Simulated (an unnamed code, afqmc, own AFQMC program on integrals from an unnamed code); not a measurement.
# Timings for PdSiH2: PBE, CCSD(T) and more

PdSiH2 has 4 atoms, and is taken here as neutral and with spin multiplicity 5, which need not be its ground state. A run at the CCSD(T)/def2-QZVPP level (218 basis functions) finished in 53 s in the unnamed code, on one NVIDIA H100 GPU and 1 thread of an AMD EPYC 7R13 (Zen 3).

Neighbour distances: Pd–Si 2.24 Å, Si–H 1.50 Å. Single points, computed with the unnamed code. Settings: unrestricted; core potential.

| Method | Basis | Energy (hartree) | Correlation energy (hartree) | Wall time | Hardware | Notes |
| --- | --- | --- | --- | --- | --- | --- |
| PBE | def2-TZVP (89 functions) | −418.28492 | – | 18 s | 1 thread, AMD EPYC 7R13 (Zen 3) |  |
| r²SCAN | def2-TZVP (89 functions) | −418.44228 | – | 44 s | 1 thread, AMD EPYC 7R13 (Zen 3) |  |
| B3LYP | def2-TZVP (89 functions) | −418.48511 | – | 9.5 s | 1 thread, AMD EPYC 7R13 (Zen 3) |  |
| PBE0 | def2-TZVP (89 functions) | −418.28723 | – | 9.5 s | 1 thread, AMD EPYC 7R13 (Zen 3) |  |
| ωB97M-V | def2-TZVP (89 functions) | −418.30256 | – | 36 s | 1 thread, AMD EPYC 7R13 (Zen 3) |  |
| B2PLYP | def2-TZVP (89 functions) | −418.08434 | – | 23 s | 1 thread, AMD EPYC 7R13 (Zen 3) | 9 frozen orbitals |
| CCSD(T) | def2-TZVPP (126 functions) | −417.46628 | −0.45052 | 65 s | 1 × NVIDIA H100 + 1 thread, AMD EPYC 7R13 (Zen 3) | 9 frozen orbitals |
| CCSD(T) | def2-QZVPP (218 functions) | −417.51165 | −0.48427 | 53 s | 1 × NVIDIA H100 + 1 thread, AMD EPYC 7R13 (Zen 3) | 9 frozen orbitals |
| CCSDT(Q) | def2-SVP (59 functions) | −417.19033 | −0.31261 | 83 s | 1 × NVIDIA H100 + 1 thread, AMD EPYC 7R13 (Zen 3) | 9 frozen orbitals |

No ratio to PBE/def2-TZVP is drawn for the higher levels, because of different hardware or settings or searches for a lower state.

The geometry is the same as above. Single point, computed with afqmc (an in-house AFQMC program). Settings: def2-SVP (59 functions); unrestricted; 16 correlated electrons; integrals made beforehand. AFQMC/CISD (phaseless, with the CISD trial state; statistical error 0.15 millihartree) result: energy −417.18902 hartree.

The CCSD(T)/def2-QZVPP run was launched with `dft run in.yaml --threads 1 --pin off --events-out ev --progress --plain --max-ram 24576MiB --backend cuda --devices 0, --max-vram 18GiB`.

Times are wall-clock times, each measured once on a shared host, where other jobs can slow it. Other jobs may have used the GPU too. The times of the unnamed code are those of a development build of December 2026. Unless noted, its times include a search for a lower state from other starts. The results hold for the settings shown, and need not be converged.
